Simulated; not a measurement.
SiH2OF: results and run times by method

SiH2OF (SMILES [O-][SiH2]F) has 5 atoms, and is taken here with a charge of −1 and with spin multiplicity 1. A run at the CCSD(T)/def2-TZVPPD level (162 basis functions) finished in 23 s, on 2 threads of an Arm Neoverse V1.

Neighbour distances: Si–F 1.65 Å, Si–O 1.55 Å, Si–H 1.52 Å. Single points, run with an electronic-structure code. Settings: def2-TZVPPD (162 functions). Each one ran with 2 threads of an Arm Neoverse V1.

Method     Energy (hartree)  Correlation energy (hartree)  HOMO–LUMO gap (eV)  Wall time  Notes
PBE-D4     −465.67698        –                             –                   1.2 s
r²SCAN-D4  −465.89641        –                             –                   2.5 s
B3LYP-D4   −466.03179        –                             –                   2.0 s
PBE0-D4    −465.69887        –                             6.05                1.6 s
ωB97M-V    −465.93282        –                             –                   6.0 s
CCSD(T)    −465.28257        −0.66990                      –                   23 s       7 frozen orbitals

With matching settings and hardware, r²SCAN-D4 took about 2.0 times as long as PBE-D4, ωB97M-V about 4.8 times and CCSD(T) about 18 times.

The CCSD(T) run was launched with:
    dft run in.yaml --threads 2 --pin off --events-out ev --progress --plain --max-ram 4352MiB

Each time is the wall time of a single run on a host shared with other jobs, which makes it rough. The program was a development build of December 2026, and later builds may differ in speed. Unless noted, its times include a search for a lower state from other starts. Results belong to these settings; their convergence is not shown here.
